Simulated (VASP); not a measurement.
# HfNb: results and run times by method

The system is a crystal of composition HfNb. A run at the r²SCAN level (2 atoms, 12×12×7 k mesh) took 13 min in VASP, with 1 MPI rank on an AMD EPYC 7R13 (Zen 3).

Cell: 2 atoms, space group Cmmm, edges of 2.979, 2.979 and 4.803 Å, angles of 90°, 90° and 109.2°, 20.12 Å³ per atom. Single points with forces, stress and fields on a grid, computed with VASP 6.6.1. Each one ran with 1 MPI rank on an AMD EPYC 7R13 (Zen 3).

| Method | Basis | k mesh | Gap (eV) | Pressure (GPa) | Wall time | Notes |
| --- | --- | --- | --- | --- | --- | --- |
| LDA | PAW (Hf_pv, Nb_sv), 500 eV | 6×6×4 | none | −10.2 | 18 s | no spin polarisation |
| PBE | PAW (Hf_pv, Nb_sv), 500 eV | 6×6×4 | none | −1.2 | 19 s | no spin polarisation |
| r²SCAN | PAW (Hf_pv, Nb_sv), 550 eV | 12×12×7 | – | −2.1 | 13 min | spin-polarised; total moment held; also populations |

No ratio to PBE is drawn for r²SCAN, since the runs differ in settings. The time of r²SCAN includes a first step with PBE, which took 2.7 min.

Each step of the r²SCAN run was launched with `mpirun -np 1 vasp_std > vasp.out`.

Times are wall-clock times, each measured once on a host shared with other jobs, which makes it rough. Results belong to these settings; their convergence is not shown here.
